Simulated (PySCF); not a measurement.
# How long does PBE0 take for C6H8F2O?

C6H8F2O (SMILES O=C=C(CF)CCCF) has 17 atoms, and is taken here as neutral and with spin multiplicity 1. A TDDFT calculation at the PBE0/def2-SVPD level (253 basis functions) finished in 43 s in PySCF, on 1 thread of an Arm Neoverse V2. Every run below took under a minute.

Neighbour distances: C–F 1.38 Å, C–O 1.16 Å, C–C 1.30 to 1.53 Å, C–H 1.09 to 1.10 Å. TDDFT calculations with polarisability, run with PySCF 2.14.0 (with in-house routines). Settings: density fitting. Each one ran with 1 thread of an Arm Neoverse V2.

| Method | Basis | Lowest singlet excitation (eV) | HOMO–LUMO gap (eV) | Wall time | Notes |
| --- | --- | --- | --- | --- | --- |
| revPBE | IGLO-II (246 functions) | 3.63 | 3.52 | 37 s | 3 singlets |
| PBE0 | def2-SVPD (253 functions) | 3.74 | 5.84 | 43 s | 6 singlets and 2 triplets |

No cost ratio is given, since the runs differ in settings.

Each time is the wall time of a single run on a shared host, where other jobs can slow it. Results belong to these settings; their convergence is not shown here.
